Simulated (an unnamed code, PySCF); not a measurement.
# The cost of calculations on CH9GaSi2

CH9GaSi2 (SMILES [SiH3][CH]([SiH3])[GaH2]) has 13 atoms, and is taken here as neutral and with spin multiplicity 1. A run at the CCSD(T)/def2-TZVPP level (289 basis functions) finished in 5.1 min in the unnamed code, on 4 threads of an Arm Neoverse V2.

Neighbour distances include: Ga–C 1.97 Å, Si–C 1.87 Å, Ga–H 1.57 Å, Si–H 1.49 Å. Single points, run with the unnamed code. Hardware for each run: 4 threads of an Arm Neoverse V2.

| Method | Basis | Energy (hartree) | Correlation energy (hartree) | HOMO–LUMO gap (eV) | Dipole (D) | Wall time | Notes |
| --- | --- | --- | --- | --- | --- | --- | --- |
| BLYP-D4 | def2-TZVPP (289 functions) | −2547.41752 | – | 4.24 | – | 3.3 s |  |
| revPBE-D4 | def2-TZVPP (289 functions) | −2547.12579 | – | 4.41 | – | 3.2 s |  |
| B97M-V | def2-TZVPP (289 functions) | −2546.86320 | – | 4.69 | – | 14 s |  |
| r²SCAN-D4 | def2-TZVPP (289 functions) | −2547.28395 | – | 4.81 | 0.79 | 8.0 s | also forces |
| HSE06-D4 | def2-TZVPP (289 functions) | −2546.81045 | – | 5.49 | – | 5.5 s |  |
| PBE0-D4 | def2-TZVPP (289 functions) | −2546.82848 | – | 6.25 | – | 5.5 s |  |
| r²SCAN0-D4 | def2-TZVPP (289 functions) | −2547.25044 | – | 6.56 | – | 8.5 s |  |
| PBE-QIDH | def2-TZVPP (289 functions) | −2546.31004 | – | – | – | 9.0 s | 20 frozen orbitals |
| MP2 | def2-QZVPP (556 functions) | −2545.25476 | −0.94856 | – | – | 39 s | 20 frozen orbitals |
| RPA@PBE | def2-TZVPP (289 functions) | −2545.37670 | −1.20628 | – | – | 7.5 s | 20 frozen orbitals |
| CCSD(T) | def2-TZVPP (289 functions) | −2545.00066 | −0.75512 | – | – | 5.1 min | 20 frozen orbitals |

At the same numerical settings on the same kind of machine, PBE-QIDH/def2-TZVPP took about 2.8 times as long as BLYP-D4/def2-TZVPP, RPA@PBE/def2-TZVPP about 2.3 times and CCSD(T)/def2-TZVPP about 93 times. No ratio to BLYP-D4/def2-TZVPP is drawn for r²SCAN-D4/def2-TZVPP or MP2/def2-QZVPP, since the runs differ in settings.

Another geometry was used too. Neighbour distances include: Ga–C 2.03 Å, Si–C 1.90 Å, Ga–H 1.59 Å, Si–H 1.47 Å. Single points, run with PySCF 2.14.0. Hardware for each run: 1 thread of an Intel Xeon at 2.5 GHz (Skylake/Cascade Lake).

| Method | Basis | Energy (hartree) | Correlation energy (hartree) | HOMO–LUMO gap (eV) | Dipole (D) | Notes |
| --- | --- | --- | --- | --- | --- | --- |
| BP86 | def2-SVP (127 functions) | −2547.18172 | – | 4.20 | 0.73 | also forces |
| r²SCAN | def2-TZVP (207 functions) | −2547.27146 | – | 4.68 | 0.79 | also forces |
| HF | def2-SVP (127 functions) | −2543.74290 | – | 11.71 | 0.78 | also forces |
| PBE0 | def2-SVP (127 functions) | −2546.31531 | – | 6.14 | 0.73 | also forces |
| CCSD(T) | 3-21G (75 functions) | −2531.78691 | −0.30674 | – | – | 20 frozen orbitals |

At the same numerical settings on the same kind of machine, PBE0/def2-SVP took about as long as BP86/def2-SVP. No ratio to BP86/def2-SVP is drawn for r²SCAN/def2-TZVP or CCSD(T)/3-21G, since the runs differ in settings.

The CCSD(T)/def2-TZVPP run was launched with `dft run in.yaml --threads 4 --pin off --events-out ev --progress --plain --max-ram 10444MiB`.

Times are wall-clock times, each measured once on a shared host, where other jobs can slow it. The times of the unnamed code are those of a development build of December 2026. Unless noted, its times include a search for a lower state from other starts. Results belong to these settings; their convergence is not shown here.
